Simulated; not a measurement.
# Timings for C4H2FN: r²SCAN, CCSD(T) and more

C4H2FN (SMILES N#CC1=CC1F) has 8 atoms, and is taken here as neutral and with spin multiplicity 1. A run at the CCSD(T)/def2-SVP level (94 basis functions) took 7.2 s, on 2 threads of an Intel Xeon at 2.7 GHz. Every run below took under ten seconds.

Neighbour distances: C–F 1.37 Å, C–N 1.16 Å, C–C 1.32 to 1.48 Å, C–H 1.09 to 1.10 Å. Single points, computed with an electronic-structure code. Each run used 2 threads of an Intel Xeon at 2.7 GHz.

| Method | Basis | Energy (hartree) | Correlation energy (hartree) | Wall time | Notes |
| --- | --- | --- | --- | --- | --- |
| MP2 | def2-TZVPP (214 functions) | −307.57854 | −1.04694 | 4.8 s | 6 frozen orbitals |
| CCSD(T) | def2-SVP (94 functions) | −307.07206 | −0.90137 | 7.2 s | 6 frozen orbitals |

No ratio is drawn from the two times, since the runs differ in settings.

Another geometry was used too. Neighbour distances: C–F 1.37 Å, C–N 1.15 Å, C–C 1.32 to 1.50 Å, C–H 1.06 to 1.08 Å. Single point, run with an electronic-structure code. Settings: def2-SVP (94 functions); no search from other starts. r²SCAN-D4 took 1.2 s on 2 threads of an Intel Xeon at 2.7 GHz. Result: energy −307.70761 hartree.

The CCSD(T)/def2-SVP run was launched with `dft run input.yaml --threads 2 --pin off --max-ram 4350MiB --events-out events.jsonl --progress --plain --runs-dir runs`.

Each time is the wall time of a single run on a host shared with other jobs, which makes it rough. The program was a development build of December 2026, and later builds may differ in speed. Unless noted, its times include a search for a lower state from other starts. The results hold for the settings shown, and need not be converged.
